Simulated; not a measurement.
# The cost of calculations on C3H2ClF3O

C3H2ClF3O (SMILES FC(F)(F)OC=CCl) has 10 atoms, and is taken here as neutral and with spin multiplicity 1. A run at the CCSD(T)/def2-SVP level (126 basis functions) took 31 s, on 2 threads of an Intel Xeon at 2.7 GHz.

Neighbour distances include: C–Cl 1.71 Å, C–F 1.31 to 1.33 Å, C–O 1.35 to 1.36 Å, C–C 1.33 Å. Single points, computed with an electronic-structure code. Each one ran with 2 threads of an Intel Xeon at 2.7 GHz.

| Method | Basis | Energy (hartree) | Correlation energy (hartree) | Wall time | Notes |
| --- | --- | --- | --- | --- | --- |
| MP2 | def2-TZVPP (287 functions) | −949.28216 | −1.62740 | 12 s | 12 frozen orbitals |
| CCSD(T) | def2-SVP (126 functions) | −948.21670 | −1.31831 | 31 s | 12 frozen orbitals |

No ratio is drawn from the two times, since the runs differ in settings.

Another geometry was used too. Neighbour distances include: C–Cl 1.71 Å, C–F 1.32 to 1.34 Å, C–O 1.32 to 1.39 Å, C–C 1.32 Å. Single point, run with an electronic-structure code. Settings: def2-SVP (126 functions); no search from other starts. r²SCAN-D4 took 2.3 s on 2 threads of an Intel Xeon at 2.7 GHz. Result: energy −949.68574 hartree.

The CCSD(T)/def2-SVP run was launched with `dft run input.yaml --threads 2 --pin off --max-ram 4350MiB --events-out events.jsonl --progress --plain --runs-dir runs`.

Each time is the wall time of a single run on a host shared with other jobs, which makes it rough. The times of the program are those of a development build of December 2026. Unless noted, its times include a search for a lower state from other starts. Results belong to these settings; their convergence is not shown here.
